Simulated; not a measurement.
# Timings for VZnC2N3F5: PBE and r²SCAN

The system is a periodic cell of composition VZnC2N3F5. A run at the r²SCAN level (24 atoms, 4×4×4 k mesh) needed 16 s, on 6 threads of an AMD EPYC 9R45 (Zen 5).

Cell: 24 atoms, space group Imma, edges of 7.529 Å, angles of 120.6°, 106° and 102.4°, 13.29 Å³ per atom. Single points with forces and stress, computed with an electronic-structure code. Settings: a 4×4×4 k mesh; no spin polarisation. Each one ran with 6 threads of an AMD EPYC 9R45 (Zen 5).

| Method | Basis | Gap (eV) | Pressure (GPa) | Largest force (eV/Å) | Wall time |
| --- | --- | --- | --- | --- | --- |
| PBE | PAW (an earlier set), 420 eV | none | −2.5 | 4.699 | 6.5 s |
| r²SCAN | PAW (an earlier set), 500 eV | none | −6.2 | 4.957 | 16 s |

No ratio is drawn from the two times, since the runs differ in settings. The forces show that the atoms are well away from equilibrium.

The r²SCAN run was launched with `dft run input.yaml --threads 6 --pin off --max-ram 14336MiB --backend cpu --events-out ev --progress --plain --runs-dir out`.

Each time is the wall time of a single run on a host shared with other jobs, which makes it rough. The times of the program are those of a development build of December 2026. The results hold for the settings shown, and need not be converged.
